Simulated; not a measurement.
# The cost of calculations on CH6FSi2

CH6FSi2 (SMILES C[Si+](F)[SiH3]) has 10 atoms, and is taken here with a charge of +1 and with spin multiplicity 1. A run at the CCSD(T)/def2-SVP level (94 basis functions) took 4.2 s, on 2 threads of an Arm Neoverse V2. Every run below took under ten seconds.

Neighbour distances include: Si–Si 2.38 Å, Si–F 1.60 Å, Si–C 1.83 Å, Si–H 1.48 Å. Single points, run with an electronic-structure code. Each one ran with 2 threads of an Arm Neoverse V2.

| Method | Basis | Energy (hartree) | Correlation energy (hartree) | HOMO–LUMO gap (eV) | Wall time | Notes |
| --- | --- | --- | --- | --- | --- | --- |
| PBE0 | def2-TZVPD (217 functions) | −719.99481 | – | 6.00 | 6.6 s | also forces |
| MP2 | def2-TZVPP (230 functions) | −719.18331 | −0.64450 | – | 4.2 s | 12 frozen orbitals |
| CCSD(T) | def2-SVP (94 functions) | −718.72059 | −0.57076 | – | 4.2 s | 12 frozen orbitals |

No ratio to PBE0/def2-TZVPD is drawn for MP2/def2-TZVPP or CCSD(T)/def2-SVP, since the runs differ in settings.

Another geometry was used too. Neighbour distances include: Si–Si 2.38 Å, Si–F 1.60 Å, Si–C 1.88 Å, Si–H 1.46 to 1.47 Å. Single point, run with an electronic-structure code. Settings: def2-SVP (94 functions); no search from other starts. r²SCAN-D4 took 1.6 s on 2 threads of an Arm Neoverse V2. Result: energy −719.87582 hartree.

The CCSD(T)/def2-SVP run was launched with `dft run input.yaml --threads 2 --pin off --max-ram 4350MiB --events-out events.jsonl --progress --plain --runs-dir runs`.

Each time is the wall time of a single run on a host shared with other jobs, which makes it rough. The times of the program are those of a development build of December 2026. Unless noted, its times include a search for a lower state from other starts. The results hold for the settings shown, and need not be converged.
